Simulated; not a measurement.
The cost of calculations on C2H8N2OW

C2H8N2OW (SMILES C[N]=[W]([CH3])([NH2])=[O]) has 14 atoms, and is taken here as neutral and with spin multiplicity 1. A run at the CCSD(T)/def2-SVP level (142 basis functions) needed 41 s, on 4 threads of an Arm Neoverse V2. Every run below took under a minute.

Neighbour distances include: W–O 1.71 Å, W–N 1.75 to 1.95 Å, W–C 2.13 Å, C–N 1.42 Å. Single points, computed with an electronic-structure code. Settings: core potential. Hardware for each run: 4 threads of an Arm Neoverse V2.

Method     Basis                       Energy (hartree)  Correlation energy (hartree)  HOMO–LUMO gap (eV)  Dipole (D)  Wall time  Notes
LDA        def2-TZVPP (323 functions)  −330.81178        –                             4.08                –           2.1 s
revPBE-D4  def2-TZVPP (323 functions)  −333.13123        –                             4.14                –           3.3 s
B97M-V     def2-TZVPP (323 functions)  −333.05434        –                             4.63                –           14 s
r²SCAN-D4  def2-TZVPP (323 functions)  −332.99550        –                             4.50                2.84        8.0 s      also forces
HSE06-D4   def2-TZVPP (323 functions)  −332.76645        –                             5.48                –           5.5 s
PBE0-D4    def2-TZVPP (323 functions)  −332.78124        –                             6.26                –           4.8 s
ωB97X-V    def2-TZVPP (323 functions)  −332.96279        –                             10.72               –           13 s
PBE-QIDH   def2-TZVPP (323 functions)  −332.63929        –                             –                   –           11 s       5 frozen orbitals
MP2        def2-TZVPP (323 functions)  −332.27637        −1.54323                      –                   –           6.5 s      5 frozen orbitals
RPA@PBE    def2-TZVPP (323 functions)  −332.94322        −2.29886                      –                   –           14 s       5 frozen orbitals
CCSD(T)    def2-SVP (142 functions)    −331.64115        −1.25894                      –                   –           41 s       5 frozen orbitals

At the same numerical settings on the same kind of machine, PBE-QIDH/def2-TZVPP took about 5.3 times as long as LDA/def2-TZVPP, MP2/def2-TZVPP about 3.2 times and RPA@PBE/def2-TZVPP about 6.8 times. No ratio to LDA/def2-TZVPP is drawn for r²SCAN-D4/def2-TZVPP or CCSD(T)/def2-SVP, since the runs differ in settings.

The CCSD(T)/def2-SVP run was launched with:
    dft run in.yaml --threads 4 --pin off --events-out ev --progress --plain --max-ram 11315MiB

Each time is the wall time of a single run on a host shared with other jobs, which makes it rough. The times of the program are those of a development build of December 2026. Unless noted, its times include a search for a lower state from other starts. The results hold for the settings shown, and need not be converged.
